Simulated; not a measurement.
# The cost of calculations on BaAu

The system is a crystal of composition BaAu. A relaxation of cell and atoms at the r²SCAN level (8 atoms, 6×8×6 k mesh) finished in 15 min, on 1 thread of an Arm Neoverse V2.

Starting cell: 8 atoms, space group Pnma, edges of 8.447, 4.974 and 6.469 Å, angles of 90°, 33.97 Å³ per atom. Relaxations of cell and atoms, run with an electronic-structure code. Settings: a 6×8×6 k mesh; no spin polarisation.
- PBE (plane waves to 420 eV with PAW): 8.7 min on 1 thread of an Arm Neoverse V1; relaxed volume 34.25 Å³/atom, no gap
- r²SCAN (plane waves to 500 eV with PAW): 15 min on 1 thread of an Arm Neoverse V2; relaxed volume 33.51 Å³/atom, no gap

No ratio is drawn from the two times, since the runs differ in hardware and settings.

The r²SCAN run was launched with `dft run input.yaml --threads 1 --pin off --max-ram 2560MiB --backend cpu --events-out ev --progress --plain --runs-dir out`.

Times are wall-clock times, each measured once on a shared host, where other jobs can slow it. The program was a development build of December 2026, and later builds may differ in speed. The results hold for the settings shown, and need not be converged.
